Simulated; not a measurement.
# The cost of calculations on C2H10Al2S2

C2H10Al2S2 (SMILES [CH3][AlH-]1[SH+][AlH-]([CH3])[SH+]1) has 16 atoms, and is taken here as neutral and with spin multiplicity 1. A run at the CCSD(T)/def2-SVP level (150 basis functions) took 22 s, on 4 threads of an Arm Neoverse V2. Every run below took under a minute.

Neighbour distances include: Al–S 2.38 Å, Al–C 1.95 Å, S–H 1.35 Å, Al–H 1.58 Å. Single points, computed with an electronic-structure code. Each one ran with 4 threads of an Arm Neoverse V2.

| Method | Basis | Energy (hartree) | Correlation energy (hartree) | HOMO–LUMO gap (eV) | Dipole (D) | Wall time | Notes |
| --- | --- | --- | --- | --- | --- | --- | --- |
| BLYP-D4 | def2-TZVPP (370 functions) | −1363.65429 | – | 5.46 | – | 6.0 s |  |
| revPBE-D4 | def2-TZVPP (370 functions) | −1363.44748 | – | 5.54 | – | 6.0 s |  |
| B97M-V | def2-TZVPP (370 functions) | −1363.38229 | – | 6.00 | – | 23 s |  |
| r²SCAN-D4 | def2-TZVPP (370 functions) | −1363.53738 | – | 6.06 | 2.75 | 13 s | also forces |
| HSE06-D4 | def2-TZVPP (370 functions) | −1363.06037 | – | 6.83 | – | 12 s |  |
| PBE0-D4 | def2-TZVPP (370 functions) | −1363.09386 | – | 7.60 | – | 11 s |  |
| ωB97X-V | def2-TZVPP (370 functions) | −1363.47049 | – | 11.94 | – | 22 s |  |
| PBE-QIDH | def2-TZVPP (370 functions) | −1362.72660 | – | – | – | 18 s | 22 frozen orbitals |
| MP2 | def2-TZVPP (370 functions) | −1361.56773 | −0.89927 | – | – | 12 s | 22 frozen orbitals |
| RPA@PBE | def2-TZVPP (370 functions) | −1362.18206 | −1.58784 | – | – | 15 s | 22 frozen orbitals |
| CCSD(T) | def2-SVP (150 functions) | −1360.94887 | −0.81216 | – | – | 22 s | 22 frozen orbitals |

At the same numerical settings on the same kind of machine, PBE-QIDH/def2-TZVPP took about 3.0 times as long as BLYP-D4/def2-TZVPP, MP2/def2-TZVPP about 2.0 times and RPA@PBE/def2-TZVPP about 2.5 times. No ratio to BLYP-D4/def2-TZVPP is drawn for r²SCAN-D4/def2-TZVPP or CCSD(T)/def2-SVP, since the runs differ in settings.

The CCSD(T)/def2-SVP run was launched with `dft run in.yaml --threads 4 --pin off --events-out ev --progress --plain --max-ram 11315MiB`.

Each time is the wall time of a single run on a shared host, where other jobs can slow it. The times of the program are those of a development build of December 2026. Unless noted, its times include a search for a lower state from other starts. The results hold for the settings shown, and need not be converged.
